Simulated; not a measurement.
# How long does r²SCAN take for C4H8Se2?

C4H8Se2 (SMILES C=CC[Se][Se]C) has 14 atoms, and is taken here as neutral and with spin multiplicity 1. A run at the r²SCAN-D4/def2-SVP level (160 basis functions) needed 2.5 s, on 4 threads of an Arm Neoverse V1. Every run below took under ten seconds.

Neighbour distances: Se–Se 2.29 Å, C–Se 1.97 to 2.02 Å, C–C 1.32 to 1.48 Å, C–H 1.08 to 1.09 Å. Single points, run with an electronic-structure code. Each run used 4 threads of an Arm Neoverse V1.

| Method | Basis | Energy (hartree) | Wall time | Notes |
| --- | --- | --- | --- | --- |
| r²SCAN-D4 | def2-SVP (160 functions) | −4959.52439 | 2.5 s | no search from other starts |
| HF | STO-3G (64 functions) | −4901.37532 | 0.36 s |  |

No cost ratio is given, since the runs differ in settings.

The r²SCAN-D4/def2-SVP run was launched with `dft run input.yaml --threads 4 --pin off --max-ram 7830MiB --events-out events.jsonl --progress --plain --runs-dir runs`.

Times are wall-clock times, each measured once on a shared host, where other jobs can slow it. The program was a development build of December 2026, and later builds may differ in speed. Unless noted, its times include a search for a lower state from other starts. The results hold for the settings shown, and need not be converged.
